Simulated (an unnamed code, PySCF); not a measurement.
# C3H6BF3Si at 4 levels of theory: results, times and hardware

C3H6BF3Si (SMILES FB(F)C1CC[SiH]1F) has 14 atoms, and is taken here as neutral and with spin multiplicity 1. A run at the CCSD(T)/def2-SVP level (146 basis functions) took 38 s in the unnamed code, on 4 threads of an Arm Neoverse V2.

Neighbour distances include: Si–F 1.63 Å, Si–C 1.87 to 1.90 Å, B–F 1.33 Å, C–C 1.57 Å. Single points, run with the unnamed code. Each one ran with 4 threads of an Arm Neoverse V2.

| Method | Basis | Energy (hartree) | Correlation energy (hartree) | Wall time | Notes |
| --- | --- | --- | --- | --- | --- |
| MP2 | def2-TZVPP (343 functions) | −730.88591 | −1.45877 | 8.7 s | 12 frozen orbitals |
| CCSD(T) | def2-SVP (146 functions) | −730.00267 | −1.21813 | 38 s | 12 frozen orbitals |

No ratio is drawn from the two times, since the runs differ in settings.

Another geometry was used too. Neighbour distances include: Si–F 1.62 Å, Si–C 1.90 to 1.93 Å, B–F 1.32 to 1.33 Å, C–C 1.55 Å. NMR calculation with field gradients and fields on a grid, computed with PySCF 2.14.0 (with in-house routines). Settings: pcSseg-1 (173 functions); density fitting; PBE0. Result: mean C shielding 162.8 ppm, mean H shielding 28.99 ppm, HOMO–LUMO gap 8.50 eV.

Neighbour distances include: Si–F 1.62 Å, Si–C 1.90 to 1.93 Å, B–F 1.32 to 1.33 Å, C–C 1.55 Å. Single point, computed with the unnamed code. Settings: def2-SVP (146 functions); no search from other starts. r²SCAN-D4 took 1.6 s on 4 threads of an Arm Neoverse V2. Result: energy −731.31652 hartree.

The CCSD(T)/def2-SVP run was launched with `dft run input.yaml --threads 4 --pin off --max-ram 7830MiB --events-out events.jsonl --progress --plain --runs-dir runs`.

Times are wall-clock times, each measured once on a shared host, where other jobs can slow it. The times of the unnamed code are those of a development build of December 2026. Unless noted, its times include a search for a lower state from other starts. The results hold for the settings shown, and need not be converged.
